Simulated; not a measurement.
# The cost of calculations on CH4SZn

CH4SZn (SMILES [CH3][Zn][SH]) has 7 atoms, and is taken here as neutral and with spin multiplicity 3, which need not be its ground state. A run at the PBE0/def2-TZVPD level (170 basis functions) took 1.7 min, on 1 thread of an AMD EPYC (Zen 3).

Neighbour distances: Zn–S 2.19 Å, Zn–C 1.94 Å, S–H 1.35 Å, C–H 1.10 Å. Single point, run with an electronic-structure code. Settings: def2-TZVPD (170 functions); unrestricted. PBE0 took 1.7 min on 1 thread of an AMD EPYC (Zen 3). Result: energy −2217.53604 hartree.

Another geometry was used too. Neighbour distances: Zn–S 2.28 Å, Zn–C 2.02 Å, S–H 1.32 Å, C–H 1.08 Å. Single point, computed with an electronic-structure code. Settings: def2-SVP (83 functions); unrestricted; no search from other starts. r²SCAN-D4 took 13 s on 1 thread of an AMD EPYC (Zen 3). Result: energy −2217.47389 hartree.

The PBE0/def2-TZVPD run was launched with `dft run input.yaml --threads 1 --pin off --max-ram 2610MiB --events-out events.jsonl --progress --plain --runs-dir runs`.

Each time is the wall time of a single run on a host shared with other jobs, which makes it rough. The times of the program are those of a development build of December 2026. Unless noted, its times include a search for a lower state from other starts. The results hold for the settings shown, and need not be converged.
